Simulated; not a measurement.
# Si2NH5ClF at 11 levels of theory: results, times and hardware

Si2NH5ClF (SMILES F[SiH](Cl)N[SiH3]) has 10 atoms, and is taken here as neutral and with spin multiplicity 1. A run at the CCSD(T)/def2-TZVPP level (258 basis functions) needed 2.5 min, on 4 threads of an Arm Neoverse V1.

Neighbour distances include: Si–Cl 2.04 Å, Si–F 1.59 Å, Si–N 1.69 to 1.74 Å, Si–H 1.47 to 1.49 Å. Single points, computed with an electronic-structure code. Hardware for each run: 4 threads of an Arm Neoverse V1.

| Method | Basis | Energy (hartree) | Correlation energy (hartree) | HOMO–LUMO gap (eV) | Dipole (D) | Wall time | Notes |
| --- | --- | --- | --- | --- | --- | --- | --- |
| LDA | def2-TZVPP (258 functions) | −1192.14704 | – | 5.92 | – | 1.3 s |  |
| revPBE-D4 | def2-TZVPP (258 functions) | −1196.82259 | – | 6.08 | – | 2.1 s |  |
| B97M-V | def2-TZVPP (258 functions) | −1196.75685 | – | 6.62 | – | 9.0 s |  |
| r²SCAN-D4 | def2-TZVPP (258 functions) | −1196.91678 | – | 6.79 | 1.81 | 5.5 s | also forces |
| CAM-B3LYP-D4 | def2-TZVPP (258 functions) | −1197.06066 | – | 10.59 | – | 4.1 s |  |
| HSE06-D4 | def2-TZVPP (258 functions) | −1196.48855 | – | 7.48 | – | 3.9 s |  |
| PBE0-D4 | def2-TZVPP (258 functions) | −1196.51698 | – | 8.26 | – | 3.5 s |  |
| B2PLYP | def2-TZVPP (258 functions) | −1196.60427 | – | – | – | 5.5 s | 17 frozen orbitals |
| MP2 | def2-QZVPP (474 functions) | −1195.47008 | −0.96928 | – | – | 20 s | 17 frozen orbitals |
| RPA@PBE | def2-TZVPP (258 functions) | −1195.86370 | −1.47137 | – | – | 6.0 s | 17 frozen orbitals |
| CCSD(T) | def2-TZVPP (258 functions) | −1195.43504 | −0.97359 | – | – | 2.5 min | 17 frozen orbitals |

On like hardware and at like settings, B2PLYP/def2-TZVPP took about 4.2 times as long as LDA/def2-TZVPP, RPA@PBE/def2-TZVPP about 4.6 times and CCSD(T)/def2-TZVPP about 120 times. No ratio to LDA/def2-TZVPP is drawn for r²SCAN-D4/def2-TZVPP or MP2/def2-QZVPP, since the runs differ in settings.

The CCSD(T)/def2-TZVPP run was launched with `dft run in.yaml --threads 4 --pin off --events-out ev --progress --plain --max-ram 10444MiB`.

Times are wall-clock times, each measured once on a shared host, where other jobs can slow it. The times of the program are those of a development build of December 2026. Unless noted, its times include a search for a lower state from other starts. Results belong to these settings; their convergence is not shown here.
